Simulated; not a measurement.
# How long does CCSD(T) take for LiSi2H5?

LiSi2H5 has 8 atoms, and is taken here as neutral and with spin multiplicity 1. A run at the CCSD(T)/def2-TZVPP level (173 basis functions) needed 9.0 s, on 2 threads of an Intel Xeon 6975P-C (Granite Rapids).

Neighbour distances include: Si–Si 2.20 Å, Li–Si 2.47 to 2.67 Å, Si–H 1.49 to 1.58 Å, Li–H 1.88 Å. No bond of normal length joins LiSi2H3 and H2, which come within 2.13 Å. Single points, computed with an electronic-structure code. Settings: def2-TZVPP (173 functions). Each run used 2 threads of an Intel Xeon 6975P-C (Granite Rapids).
- PBE-D4: 1.1 s; energy −589.13214 hartree
- r²SCAN-D4: 2.0 s; energy −589.39396 hartree
- B3LYP-D4: 1.6 s; energy −589.52012 hartree
- PBE0-D4: 1.5 s; energy −589.18990 hartree, HOMO–LUMO gap 3.87 eV
- ωB97M-V: 5.5 s; energy −589.38157 hartree
- CCSD(T) (10 frozen orbitals): 9.0 s; energy −588.53863 hartree, correlation energy −0.38934 hartree

At the same numerical settings on the same kind of machine, r²SCAN-D4 took about 1.8 times as long as PBE-D4, ωB97M-V about 5.0 times and CCSD(T) about 8.2 times.

The CCSD(T) run was launched with `dft run in.yaml --threads 2 --pin off --events-out ev --progress --plain --max-ram 4352MiB`.

Each time is the wall time of a single run on a shared host, where other jobs can slow it. The program was a development build of December 2026, and later builds may differ in speed. Unless noted, its times include a search for a lower state from other starts. The results hold for the settings shown, and need not be converged.
